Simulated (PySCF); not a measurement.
The cost of calculations on C7H10

C7H10 (SMILES C=CC=CC=CC) has 17 atoms, and is taken here as neutral and with spin multiplicity 1. An NMR calculation at the B3LYP/pcSseg-1 level (169 basis functions) finished in 21 s in PySCF, on 1 thread of an Arm Neoverse V1. Every run below took under a minute.

Neighbour distances: C–C 1.33 to 1.49 Å, C–H 1.08 to 1.09 Å. NMR calculations with field gradients and a triplet excitation, computed with PySCF 2.14.0 (with in-house routines). Settings: pcSseg-1 (169 functions); density fitting. Each run used 1 thread of an Arm Neoverse V1.

Method  Mean C shielding (ppm)  Mean H shielding (ppm)  HOMO–LUMO gap (eV)  Wall time  Notes
B3LYP   64.6                    26.83                   4.47                21 s       continuum solvent, chloroform
PBE0    70.2                    26.75                   4.83                20 s

No ratio is drawn from the two times, since the runs differ in settings.

Each time is the wall time of a single run on a host shared with other jobs, which makes it rough. Results belong to these settings; their convergence is not shown here.
